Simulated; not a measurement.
# The cost of calculations on C4H4N2OSi

C4H4N2OSi (SMILES N#Cc1ncc([SiH3])o1) has 12 atoms, and is taken here as neutral and with spin multiplicity 1. A run at the CCSD(T)/def2-SVP level (136 basis functions) took 32 s, on 2 threads of an Intel Xeon Platinum 8259CL (Cascade Lake). Every run below took under a minute.

Neighbour distances include: Si–C 1.88 Å, C–O 1.36 to 1.37 Å, C–N 1.16 to 1.37 Å, C–C 1.38 to 1.43 Å. Single points, computed with an electronic-structure code. Hardware for each run: 2 threads of an Intel Xeon Platinum 8259CL (Cascade Lake).
- MP2 (def2-TZVPP, 315 functions; 12 frozen orbitals): 16 s; energy −627.93844 hartree, correlation energy −1.34998 hartree
- CCSD(T) (def2-SVP, 136 functions; 12 frozen orbitals): 32 s; energy −627.28033 hartree, correlation energy −1.18450 hartree

No cost ratio is given, since the runs differ in settings.

Another geometry was used too. Neighbour distances include: Si–C 1.88 Å, C–O 1.35 Å, C–N 1.15 to 1.35 Å, C–C 1.37 to 1.41 Å. Single point, computed with an electronic-structure code. Settings: def2-SVP (136 functions); no search from other starts. r²SCAN-D4 took 2.9 s on 2 threads of an Intel Xeon Platinum 8259CL (Cascade Lake). Result: energy −628.44632 hartree, HOMO–LUMO gap 4.23 eV.

The CCSD(T)/def2-SVP run was launched with `dft run input.yaml --threads 2 --pin off --max-ram 5220MiB --events-out events.jsonl --progress --plain --runs-dir runs`.

Each time is the wall time of a single run on a shared host, where other jobs can slow it. The times of the program are those of a development build of December 2026. Unless noted, its times include a search for a lower state from other starts. Results belong to these settings; their convergence is not shown here.
